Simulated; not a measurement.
# How long does HSE06 take for SrGa63O95?

The system is a supercell of composition SrGa63O95 with a charge of −1 per cell. A run at the HSE06 level (159 atoms, 1×1×1 k mesh) took 28 s, on one NVIDIA H100 GPU and 4 threads of an AMD EPYC 7R13 (Zen 3), building on an earlier run.

Cell: 159 atoms, edges of 12.456, 12.333 and 11.754 Å, angles of 90°, 103.7° and 90°, 11.03 Å³ per atom. Single points with forces, run with an electronic-structure code. Settings: a 1×1×1 k mesh; no spin polarisation. Each one ran with one NVIDIA H100 GPU and 4 threads of an AMD EPYC 7R13 (Zen 3).

| Method | Basis | Gap (eV) | Largest force (eV/Å) | Wall time | Notes |
| --- | --- | --- | --- | --- | --- |
| PBE | PAW (an earlier set), 420 eV | 1.65 | 0.024 | 3.2 s | started from an earlier run |
| r²SCAN | PAW (an earlier set), 500 eV | 2.05 | 0.346 | 5.1 s |  |
| HSE06 | PAW (an earlier set), 420 eV | 2.71 | 0.404 | 28 s | started from an earlier run; also populations and analysis of states |

No ratio to PBE is drawn for r²SCAN or HSE06, since the runs differ in settings. From PBE to HSE06 the gap goes from 1.65 to 2.71 eV.

Times are wall-clock times, each measured once on a shared host, where other jobs can slow it. Other jobs may have used the GPU too. The program was a development build of December 2026, and later builds may differ in speed. Gaps lie between the cell's highest filled and lowest empty level on the k mesh. Results belong to these settings; their convergence is not shown here.
